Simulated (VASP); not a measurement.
# Mg3Zn13O16 at 3 levels of theory: results, times and hardware

The system is a periodic cell of composition Mg3Zn13O16. A run at the HSE06 level (64 atoms, 1×1×1 k mesh) needed 4.8 min in VASP, on one NVIDIA H100 GPU and 1 MPI rank on an Intel Xeon Platinum 8481C (Sapphire Rapids).

Cell: 64 atoms, space group P1, edges of 8.512 Å, angles of 90°, 9.64 Å³ per atom. Single points with forces and stress, computed with VASP 6.6.1. Settings: plane waves to 520 eV with PAW (Mg, O, Zn); no spin polarisation.
- PBEsol (1×1×1 shifted mesh; symmetry off): 50 min with 1 MPI rank on an Intel Xeon Platinum 8259CL (Cascade Lake); gap 2.62 eV, pressure 0.9 GPa, largest force 0.067 eV/Å
- r²SCAN (1×1×1 mesh): 46 min with 1 MPI rank on an AMD EPYC 7R43 (Zen 3); gap 1.92 eV, pressure 1.2 GPa, largest force 0.179 eV/Å
- HSE06 (1×1×1 mesh; PRECFOCK = Fast): 4.8 min on one NVIDIA H100 GPU and 1 MPI rank on an Intel Xeon Platinum 8481C (Sapphire Rapids); gap 3.09 eV, pressure 1.8 GPa, largest force 0.163 eV/Å

No ratio to PBEsol is drawn for r²SCAN or HSE06, since the runs differ in hardware and settings. The times of r²SCAN and HSE06 include a first step with PBE, which took 11 min and 44 s.

Each step of the HSE06 run was launched with `mpirun -np 1 vasp_gam > vasp.out`.

Each time is the wall time of a single run on a host shared with other jobs, which makes it rough. Gaps are read on the k mesh, which can miss the band edges. The 1×1×1 mesh is coarse, and a denser one would cost more. Results belong to these settings; their convergence is not shown here.
